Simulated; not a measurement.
# What PBE and PBE0 cost for GaPH3F3

GaPH3F3 has 8 atoms, and is taken here with a charge of +1 and with spin multiplicity 2. A run at the PBE0-D4/def2-TZVP level (196 basis functions) needed 20 s, on 2 threads of an Arm Neoverse N1, building on an earlier run. Every run below took under a minute.

Neighbour distances: Ga–P 2.49 Å, Ga–F 1.75 Å, P–H 1.41 Å. Single points, computed with an electronic-structure code. Settings: def2-TZVP (196 functions); unrestricted; no search from other starts; started from an earlier run. Hardware for each run: 2 threads of an Arm Neoverse N1.

| Method | Energy (hartree) | Wall time |
| --- | --- | --- |
| PBE-D4 | −2566.67710 | 12 s |
| r²SCAN-D4 | −2567.24732 | 26 s |
| PBE0-D4 | −2566.72090 | 20 s |

No ratio to PBE-D4 is drawn for r²SCAN-D4 or PBE0-D4, because of a start from an earlier run.

The PBE0-D4 run was launched with `dft run in.yaml --threads 2 --pin off --events-out ev --progress --plain --max-ram 4352MiB`.

Each time is the wall time of a single run on a host shared with other jobs, which makes it rough. The program was a development build of December 2026, and later builds may differ in speed. Results belong to these settings; their convergence is not shown here.
